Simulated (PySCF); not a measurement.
# C7H7OS at 2 levels of theory: results, times and hardware

C7H7OS (SMILES [O-]c1sccc1C1CC1) has 16 atoms, and is taken here with a charge of −1 and with spin multiplicity 1. An NMR calculation at the PBE0/pcSseg-1 level (195 basis functions) needed 41 s in PySCF, on 1 thread of an Intel Xeon at 2.6 GHz.

Neighbour distances: C–S 1.74 to 1.86 Å, C–O 1.23 Å, C–C 1.35 to 1.51 Å, C–H 1.07 to 1.09 Å. NMR calculations, run with PySCF 2.14.0 (with in-house routines). Settings: density fitting. Each one ran with 1 thread of an Intel Xeon at 2.6 GHz.

| Method | Basis | Mean C shielding (ppm) | Mean H shielding (ppm) | HOMO–LUMO gap (eV) | Wall time | Notes |
| --- | --- | --- | --- | --- | --- | --- |
| LC-ωPBE | def2-SVPD (246 functions) | 125.2 | 30.05 | 8.16 | 77 s |  |
| PBE0 | pcSseg-1 (195 functions) | 111.2 | 29.98 | 5.05 | 41 s | also field gradients and fields on a grid |

No ratio is drawn from the two times, since the runs differ in settings.

Each time is the wall time of a single run on a host shared with other jobs, which makes it rough. Results belong to these settings; their convergence is not shown here.
